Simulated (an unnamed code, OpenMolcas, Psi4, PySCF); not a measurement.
What PBE and BCCD(T) cost for CrO3

CrO3 has 4 atoms, and is taken here with a charge of +1 and with spin multiplicity 2. A run at the BCCD(T)/def2-SVP level (73 basis functions) finished in 6.5 min in the unnamed code, on 1 thread of an Arm Neoverse V1. Every run below took under ten minutes.

Neighbour distances: Cr–O 1.56 Å. Single points, run with the unnamed code. Settings: def2-SVP (73 functions); unrestricted. Hardware for each run: 1 thread of an Arm Neoverse V1.

Method   Energy (hartree)  Correlation energy (hartree)  Wall time  Notes
PBE      −1269.00712       –                             13 s
revPBE   −1269.29202       –                             13 s
r²SCAN   −1269.28474       –                             41 s
HF       −1266.98541       –                             73 s
HSE06    −1268.87112       –                             82 s
PBE0     −1268.88638       –                             75 s
ωB97M-V  −1269.19027       –                             3.9 min
B2PLYP   −1268.91508       –                             3.4 min    8 frozen orbitals
MP2      −1267.75782       −0.77241                      55 s       8 frozen orbitals
RPA@PBE  −1268.29808       −1.63143                      25 s       8 frozen orbitals
BCCD(T)  −1267.98534       −0.99993                      6.5 min    8 frozen orbitals

No ratio to PBE is drawn for the higher levels, because of different settings or searches for a lower state. ⟨S²⟩ of the unrestricted determinant reaches 3.16, against 0.75 for a pure spin state. MP2 gives 77 % of the correlation energy of BCCD(T).

The geometry is the same as above. Single points, run with PySCF 2.14.0. Settings: def2-SVP (73 functions); unrestricted. Hardware for each run: 1 thread of an Arm Neoverse V1.

Method  Energy (hartree)
PBE     −1269.00712
r²SCAN  −1269.28475
PBE0    −1268.88558

The geometry is the same as above. Single points, run with Psi4 1.11. Settings: unrestricted.

Method  Basis                    Energy (hartree)  Hardware                                                Notes
PBE     def2-SVP (73 functions)  −1269.00712       1 thread, Intel Xeon at 2.5 GHz (Skylake/Cascade Lake)
r²SCAN  def2-SVP (73 functions)  −1269.28433       1 thread, Intel Xeon at 2.5 GHz (Skylake/Cascade Lake)  also forces
B3LYP   6-31G* (84 functions)    −1269.62972       1 thread, Intel Xeon 6975P-C (Granite Rapids)           Cartesian functions; also forces

No ratio to PBE/def2-SVP is drawn for r²SCAN/def2-SVP or B3LYP/6-31G*, since the runs differ in hardware or settings.

The geometry is the same as above. Single points, run with OpenMolcas 26.06. Settings: def2-SVP (73 functions); unrestricted. Each one ran with 1 thread of an Arm Neoverse V1.

Method  Energy (hartree)
PBE     −1269.00712
r²SCAN  −1269.28495
B3LYP   −1269.37670

The BCCD(T)/def2-SVP run was launched with:
    dft run molecule.yaml --threads 1 --pin off --max-ram 3480MiB --events-out events.jsonl --progress --plain --runs-dir runs

Times are wall-clock times, each measured once on a shared host, where other jobs can slow it. The times of the unnamed code are those of a development build of December 2026. Unless noted, its times include a search for a lower state from other starts. The results hold for the settings shown, and need not be converged.
